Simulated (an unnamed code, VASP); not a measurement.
# What PBE and G₀W₀@r²SCAN cost for MgO

The system is a slab of composition MgO. A run at the G₀W₀@r²SCAN level (2 atoms, 9×9×1 k mesh) took 94 min in VASP, with 1 MPI rank on an AMD EPYC (Zen 5).

Cell: 2 atoms, edges of 3.273, 3.273 and 24.600 Å, angles of 90°, 90° and 120°. Single points, computed with VASP 6.6.1. Settings: no spin polarisation.

| Method | Basis | k mesh | Gap (eV) | Wall time | Hardware | Notes |
| --- | --- | --- | --- | --- | --- | --- |
| PBE | PAW (Mg, O), 520 eV | 9×9×1 | 3.43 | 54 s | 1 MPI rank, AMD EPYC (Zen 5) | also forces and stress |
| r²SCAN | PAW (Mg, O), 580 eV | 9×9×1 | 4.05 | 4.1 min | 1 MPI rank, AMD EPYC (Zen 5) | also forces, stress and fields on a grid |
| HSE06 | PAW (Mg, O), 520 eV | 6×6×1 | 4.83 | 15 min | 1 MPI rank, Intel Xeon | also forces, stress and fields on a grid |
| PBE0 | PAW (Mg, O), 520 eV | 6×6×1 | 5.56 | 3.6 min | 1 MPI rank, Intel Xeon | also forces and stress |
| G₀W₀@r²SCAN | PAW (Mg_GW, O_GW), 500 eV | 9×9×1 | 7.00 | 94 min | 1 MPI rank, AMD EPYC (Zen 5) | 34 bands; screening to 60 eV; PRECFOCK = Fast |

No ratio to PBE is drawn for the higher levels, since the runs differ in hardware or settings. The 7.00 eV of G₀W₀@r²SCAN is a quasiparticle gap; its starting point has 4.06 eV. The times of r²SCAN, HSE06 and PBE0 include a first step with PBE, which took 66 s, 26 s and 22 s. Of the 94 min for G₀W₀@r²SCAN, the GW step itself took 2.5 min.

The cell is the same as above. Single points with forces, stress and bands on a path, run with the unnamed code. Settings: no spin polarisation.

| Method | Basis | k mesh | Gap (eV) | Notes |
| --- | --- | --- | --- | --- |
| PBE | PAW, 420 eV | 12×12×1 | 3.44 |  |
| r²SCAN | PAW, 500 eV | 12×12×1 | 4.06 |  |
| HF | PAW, 420 eV | 6×6×1 | 10.71 | also fields on a grid |
| PBE0 | PAW, 420 eV | 6×6×1 | 5.57 |  |

No ratio to PBE is drawn for r²SCAN or PBE0, since the runs differ in hardware or settings.

Another structure of this composition, at the start: 2 atoms, edges of 3.301, 3.301 and 24.600 Å, angles of 90°, 90° and 120°. Relaxations of the atoms and part of the cell, run with the unnamed code. Settings: a 12×12×1 k mesh; no spin polarisation. Each one ran with one NVIDIA H100 GPU and 2 threads of an AMD EPYC 7R13 (Zen 3).

| Method | Basis | Gap (eV) |
| --- | --- | --- |
| LDA | PAW, 420 eV | 3.52 |
| r²SCAN | PAW, 500 eV | 4.06 |

Starting cell: 2 atoms, edges of 3.273, 3.273 and 24.600 Å, angles of 90°, 90° and 120°. Relaxation of the atoms and part of the cell, run with the unnamed code. Settings: plane waves to 420 eV with PAW; a 6×6×1 k mesh; no spin polarisation. HSE06 result: gap 4.84 eV.

Each step of the G₀W₀@r²SCAN run was launched with `mpirun -np 1 vasp_std > vasp.out`.

Times are wall-clock times, each measured once on a shared host, where other jobs can slow it. Gaps lie between the cell's highest filled and lowest empty level on the k mesh. The results hold for the settings shown, and need not be converged.
